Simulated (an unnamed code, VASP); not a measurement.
# The cost of calculations on CoAl

The system is a periodic cell of composition CoAl. A run at the r²SCAN level (2 atoms, 9×9×21 k mesh) took 9.2 min in VASP, with 1 MPI rank on an Intel Xeon 6975P-C (Granite Rapids).

Cell: 2 atoms, edges of 4.007, 4.007 and 2.826 Å, angles of 44.9°, 135.1° and 120°, 11.28 Å³ per atom. Single points with forces and stress, computed with VASP 6.6.1. Settings: plane waves to 520 eV with PAW (Al, Co); a 9×9×21 k mesh; no spin polarisation; symmetry off. Each run used 1 MPI rank on an Intel Xeon 6975P-C (Granite Rapids).

| Method | Gap (eV) | Pressure (GPa) | Wall time | Notes |
| --- | --- | --- | --- | --- |
| PBE | none | 4.9 | 3.1 min |  |
| r²SCAN | none | −0.7 | 9.2 min | also fields on a grid |

No ratio is drawn from the two times, since the runs differ in settings. The time of r²SCAN includes a first step with PBE, which took 1.8 min.

The starting cell is the same as above. Relaxation of the atoms and part of the cell, computed with the unnamed code. Settings: plane waves to 500 eV with PAW; a 9×9×21 k mesh; no spin polarisation; r²SCAN. Result: relaxed volume 11.32 Å³/atom, no gap.

Each step of the r²SCAN (VASP) run was launched with `mpirun -np 1 vasp_std > vasp.out`.

Times are wall-clock times, each measured once on a shared host, where other jobs can slow it. The unnamed code was a development build of December 2026. The results hold for the settings shown, and need not be converged.
